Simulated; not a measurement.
# The cost of calculations on MgSiSeO

MgSiSeO has 4 atoms, and is taken here as neutral and with spin multiplicity 1. A run at the r²SCAN-D4/def2-SVP level (82 basis functions) took 2.6 s, on 2 threads of an Arm Neoverse V1. Every run below took under ten seconds.

Neighbour distances: Si–Se 2.25 Å, Si–O 1.61 Å, Mg–O 1.77 Å. Single points, computed with an electronic-structure code. Hardware for each run: 2 threads of an Arm Neoverse V1.
- r²SCAN-D4 (def2-SVP, 82 functions; no search from other starts): 2.6 s; energy −2965.75124 hartree
- HF (STO-3G, 41 functions): 0.26 s; energy −2930.00245 hartree

No ratio is drawn from the two times, since the runs differ in settings.

The r²SCAN-D4/def2-SVP run was launched with `dft run input.yaml --threads 2 --pin off --max-ram 4350MiB --events-out events.jsonl --progress --plain --runs-dir runs`.

Each time is the wall time of a single run on a host shared with other jobs, which makes it rough. The times of the program are those of a development build of December 2026. Unless noted, its times include a search for a lower state from other starts. The results hold for the settings shown, and need not be converged.
